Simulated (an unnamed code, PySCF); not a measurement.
# Timings for C4H6OS: CCSD(T) and more

C4H6OS (SMILES O=C1CCSC1) has 12 atoms, and is taken here as neutral and with spin multiplicity 1. A run at the CCSD(T)/def2-TZVPP level (281 basis functions) finished in 4.0 min in the unnamed code, on 4 threads of an Intel Xeon at 2.7 GHz.

Neighbour distances: C–S 1.80 to 1.82 Å, C–O 1.20 Å, C–C 1.51 to 1.52 Å, C–H 1.09 to 1.10 Å. Single points, run with the unnamed code. Each run used 4 threads of an Intel Xeon at 2.7 GHz.

| Method | Basis | Energy (hartree) | Correlation energy (hartree) | HOMO–LUMO gap (eV) | Dipole (D) | Wall time | Notes |
| --- | --- | --- | --- | --- | --- | --- | --- |
| LDA | def2-TZVPP (281 functions) | −626.20416 | – | 3.27 | – | 2.8 s |  |
| revPBE-D4 | def2-TZVPP (281 functions) | −629.44950 | – | 3.44 | – | 3.3 s |  |
| B97M-V | def2-TZVPP (281 functions) | −629.43575 | – | 4.11 | – | 9.5 s |  |
| r²SCAN-D4 | def2-TZVPP (281 functions) | −629.39907 | – | 3.88 | 1.85 | 6.0 s | also forces |
| BHLYP-D4 | def2-TZVPP (281 functions) | −629.42531 | – | 8.22 | – | 6.0 s |  |
| HSE06-D4 | def2-TZVPP (281 functions) | −629.13740 | – | 5.02 | – | 6.5 s |  |
| PBE0-D4 | def2-TZVPP (281 functions) | −629.15790 | – | 5.82 | – | 4.9 s |  |
| B2PLYP | def2-TZVPP (281 functions) | −629.23448 | – | – | – | 12 s | 10 frozen orbitals |
| MP2 | def2-QZVPP (535 functions) | −628.61404 | −1.13388 | – | – | 44 s | 10 frozen orbitals |
| RPA@PBE | def2-TZVPP (281 functions) | −629.09708 | −1.70502 | – | – | 11 s | 10 frozen orbitals |
| CCSD(T) | def2-TZVPP (281 functions) | −628.60813 | −1.14947 | – | – | 4.0 min | 10 frozen orbitals |

At the same numerical settings on the same kind of machine, CCSD(T)/def2-TZVPP took about 25 times as long as B97M-V/def2-TZVPP. No ratio to B97M-V/def2-TZVPP is drawn for the other higher levels, because of different settings or possibly different loads on the hosts.

Another geometry was used too. Neighbour distances: C–S 1.81 to 1.83 Å, C–O 1.20 Å, C–C 1.51 to 1.52 Å, C–H 1.09 Å. Single points, computed with PySCF 2.14.0. Settings: def2-SVP (118 functions). Hardware for each run: 1 thread of an Arm Neoverse V2.

| Method | Energy (hartree) | Correlation energy (hartree) | HOMO–LUMO gap (eV) | Dipole (D) | Notes |
| --- | --- | --- | --- | --- | --- |
| PBE | −628.69524 | – | 3.35 | 1.49 |  |
| r²SCAN | −628.99152 | – | 3.85 | 1.60 |  |
| B3LYP | −629.16446 | – | 5.32 | 1.65 |  |
| B2PLYP | −628.76438 | – | – | – | 10 frozen orbitals |
| CCSD(T) | −627.98445 | −0.93138 | – | – | 10 frozen orbitals |

The CCSD(T)/def2-TZVPP run was launched with `dft run in.yaml --threads 4 --pin off --events-out ev --progress --plain --max-ram 10444MiB`.

Each time is the wall time of a single run on a shared host, where other jobs can slow it. The unnamed code was a development build of December 2026, and later builds may differ in speed. Unless noted, its times include a search for a lower state from other starts. The results hold for the settings shown, and need not be converged.
